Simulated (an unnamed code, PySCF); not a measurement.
# The cost of calculations on C5H11FO

C5H11FO (SMILES CC(C)OC(C)F) has 18 atoms, and is taken here as neutral and with spin multiplicity 1. A run at the CCSD(T)/def2-SVP level (153 basis functions) finished in 37 s in the unnamed code, on 4 threads of an Arm Neoverse V2.

Neighbour distances: C–F 1.40 Å, C–O 1.37 to 1.44 Å, C–C 1.51 to 1.53 Å, C–H 1.10 to 1.11 Å. Single points, run with the unnamed code. Hardware for each run: 4 threads of an Arm Neoverse V2.
- MP2 (def2-TZVPP, 371 functions; 7 frozen orbitals): 8.1 s; energy −371.55878 hartree, correlation energy −1.35715 hartree
- CCSD(T) (def2-SVP, 153 functions; 7 frozen orbitals): 37 s; energy −370.95981 hartree, correlation energy −1.18653 hartree

No cost ratio is given, since the runs differ in settings.

Another geometry was used too. Neighbour distances: C–F 1.40 Å, C–O 1.36 to 1.43 Å, C–C 1.52 to 1.53 Å, C–H 1.09 to 1.11 Å. NMR calculation, computed with PySCF 2.14.0 (with in-house routines). Settings: def2-SVPD (234 functions); density fitting; PBE0. Result: mean C shielding 143.4 ppm, mean H shielding 29.90 ppm, HOMO–LUMO gap 9.04 eV.

Another geometry was used too. Neighbour distances: C–F 1.40 Å, C–O 1.36 to 1.43 Å, C–C 1.52 to 1.53 Å, C–H 1.08 to 1.11 Å. Single point, computed with the unnamed code. Settings: def2-SVP (153 functions); no search from other starts. r²SCAN-D4 took 1.6 s on 4 threads of an Arm Neoverse V2. Result: energy −371.74492 hartree.

The CCSD(T)/def2-SVP run was launched with `dft run input.yaml --threads 4 --pin off --max-ram 7830MiB --events-out events.jsonl --progress --plain --runs-dir runs`.

Times are wall-clock times, each measured once on a shared host, where other jobs can slow it. The unnamed code was a development build of December 2026, and later builds may differ in speed. Unless noted, its times include a search for a lower state from other starts. Results belong to these settings; their convergence is not shown here.
